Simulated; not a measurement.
How long does CCSD(T) take for Al2N2H6F2?

Al2N2H6F2 has 12 atoms, and is taken here as neutral and with spin multiplicity 1. A run at the CCSD(T)/def2-TZVPP level (292 basis functions) needed 8.5 min, on 4 threads of an Intel Xeon at 2.5 GHz. Every run below took under ten minutes.

Neighbour distances include: Al–Al 2.79 Å, Al–F 1.67 Å, Al–N 1.94 Å, Al–H 1.58 Å. Single points, run with an electronic-structure code. Hardware for each run: 4 threads of an Intel Xeon at 2.5 GHz.

Method     Basis                       Energy (hartree)  Correlation energy (hartree)  HOMO–LUMO gap (eV)  Wall time  Notes
LDA        def2-TZVPP (292 functions)  −793.83323        –                             6.21                3.9 s
BLYP-D4    def2-TZVPP (292 functions)  −798.10420        –                             6.31                6.5 s
B97M-V     def2-TZVPP (292 functions)  −797.93816        –                             6.96                19 s
r²SCAN-D4  def2-TZVPP (292 functions)  −797.94804        –                             7.22                13 s       also forces
HSE06-D4   def2-TZVPP (292 functions)  −797.56623        –                             7.69                11 s
PBE0-D4    def2-TZVPP (292 functions)  −797.59310        –                             8.46                11 s
ωB97X-V    def2-TZVPP (292 functions)  −797.95758        –                             12.70               20 s
B2PLYP     def2-TZVPP (292 functions)  −797.71943        –                             –                   16 s       14 frozen orbitals
MP2        def2-QZVPP (548 functions)  −796.82219        −1.19861                      –                   72 s       14 frozen orbitals
RPA@PBE    def2-TZVPP (292 functions)  −797.26422        −1.74328                      –                   16 s       14 frozen orbitals
CCSD(T)    def2-TZVPP (292 functions)  −796.76499        −1.17181                      –                   8.5 min    14 frozen orbitals

With matching settings and hardware, B2PLYP/def2-TZVPP took about 4.1 times as long as LDA/def2-TZVPP, RPA@PBE/def2-TZVPP about 4.1 times and CCSD(T)/def2-TZVPP about 130 times. No ratio to LDA/def2-TZVPP is drawn for r²SCAN-D4/def2-TZVPP or MP2/def2-QZVPP, since the runs differ in settings.

The CCSD(T)/def2-TZVPP run was launched with:
    dft run in.yaml --threads 4 --pin off --events-out ev --progress --plain --max-ram 11315MiB

Times are wall-clock times, each measured once on a host shared with other jobs, which makes it rough. The program was a development build of December 2026, and later builds may differ in speed. Unless noted, its times include a search for a lower state from other starts. Results belong to these settings; their convergence is not shown here.
